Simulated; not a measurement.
# The cost of calculations on C2H7GaN

C2H7GaN (SMILES C[N](C)[GaH]) has 11 atoms, and is taken here as neutral and with spin multiplicity 2. A run at the CCSD(T)/def2-TZVPP level (239 basis functions) took 25 s, on one NVIDIA H100 GPU and 2 threads of an AMD EPYC 7R13 (Zen 3). Every run below took under a minute.

Neighbour distances: Ga–N 1.83 Å, C–N 1.44 Å, Ga–H 1.60 Å, C–H 1.09 to 1.10 Å. Single points, run with an electronic-structure code. Settings: unrestricted.

| Method | Basis | Energy (hartree) | Correlation energy (hartree) | Dipole (D) | Wall time | Hardware | Notes |
| --- | --- | --- | --- | --- | --- | --- | --- |
| PBE-D4 | def2-TZVPP (239 functions) | −2059.57173 | – | 1.03 | 14 s | 2 threads, AMD EPYC 7R13 (Zen 3) | also forces |
| r²SCAN-D4 | def2-TZVPP (239 functions) | −2059.94813 | – | 1.00 | 19 s | 2 threads, AMD EPYC 7R13 (Zen 3) | also forces |
| B3LYP-D4 | def2-TZVPP (239 functions) | −2060.10979 | – | 0.85 | 15 s | 2 threads, AMD EPYC 7R13 (Zen 3) | also forces |
| PBE0-D4 | def2-TZVPP (239 functions) | −2059.62685 | – | – | 13 s | 2 threads, AMD EPYC 7R13 (Zen 3) |  |
| ωB97M-V | def2-TZVPP (239 functions) | −2059.85718 | – | 0.72 | 35 s | 2 threads, AMD EPYC 7R13 (Zen 3) | also forces |
| B2PLYP | def2-TZVPP (239 functions) | −2059.55017 | – | – | 24 s | 2 threads, AMD EPYC 7R13 (Zen 3) | 12 frozen orbitals |
| MP2 | def2-QZVPP (470 functions) | −2058.63128 | −1.05997 | – | 23 s | 1 × NVIDIA H100 + 2 threads, AMD EPYC 7R13 (Zen 3) | 12 frozen orbitals |
| CCSD(T) | def2-TZVPP (239 functions) | −2058.36493 | −0.84080 | – | 25 s | 1 × NVIDIA H100 + 2 threads, AMD EPYC 7R13 (Zen 3) | 12 frozen orbitals |

No ratio to PBE-D4/def2-TZVPP is drawn for the higher levels, because of different hardware or settings or searches for a lower state. A busy host probably lengthened the runs of MP2/def2-QZVPP and CCSD(T)/def2-TZVPP.

Neighbour distances at the start: Ga–N 1.86 Å, C–N 1.45 Å, Ga–H 1.61 Å, C–H 1.11 to 1.12 Å. Geometry optimisation, run with an electronic-structure code. Settings: def2-TZVP (183 functions); unrestricted. PBE0-D4 took 21 s on one NVIDIA H100 GPU and 2 threads of an AMD EPYC 7R13 (Zen 3). Result: energy −2059.62459 hartree, dipole 0.83 D.

A busy host probably lengthened the run of PBE0-D4.

The CCSD(T)/def2-TZVPP run was launched with `dft run in.yaml --threads 2 --pin off --events-out ev --progress --plain --max-ram 32768MiB --backend cuda --devices 0, --max-vram 18GiB`.

Each time is the wall time of a single run on a shared host, where other jobs can slow it. Other jobs may have used the GPU too. The program was a development build of December 2026, and later builds may differ in speed. Unless noted, its times include a search for a lower state from other starts. The results hold for the settings shown, and need not be converged.
